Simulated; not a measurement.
# Timings for C3H6F2Se: r²SCAN, CCSD(T) and more

C3H6F2Se (SMILES C[Se]CC(F)F) has 12 atoms, and is taken here as neutral and with spin multiplicity 1. A run at the CCSD(T)/def2-SVP level (132 basis functions) needed 9.9 s, on 4 threads of an AMD EPYC 9R45 (Zen 5).

Neighbour distances: C–Se 1.96 Å, C–F 1.37 Å, C–C 1.52 Å, C–H 1.10 to 1.11 Å. Single points, computed with an electronic-structure code. Hardware for each run: 4 threads of an AMD EPYC 9R45 (Zen 5).
- MP2 (def2-TZVPP, 287 functions; 14 frozen orbitals): 3.3 s; energy −2717.23526 hartree, correlation energy −1.28787 hartree
- CCSD(T) (def2-SVP, 132 functions; 14 frozen orbitals): 9.9 s; energy −2716.36254 hartree, correlation energy −1.09555 hartree

No ratio is drawn from the two times, since the runs differ in settings.

Another geometry was used too. Neighbour distances: C–Se 1.96 Å, C–F 1.35 to 1.36 Å, C–C 1.51 Å, C–H 1.09 to 1.10 Å. Single point, computed with an electronic-structure code. Settings: def2-SVP (132 functions); no search from other starts. r²SCAN-D4 took 0.70 s on 4 threads of an AMD EPYC 9R45 (Zen 5). Result: energy −2718.46791 hartree.

The CCSD(T)/def2-SVP run was launched with `dft run input.yaml --threads 4 --pin off --max-ram 7830MiB --events-out events.jsonl --progress --plain --runs-dir runs`.

Times are wall-clock times, each measured once on a host shared with other jobs, which makes it rough. The times of the program are those of a development build of December 2026. Unless noted, its times include a search for a lower state from other starts. Results belong to these settings; their convergence is not shown here.
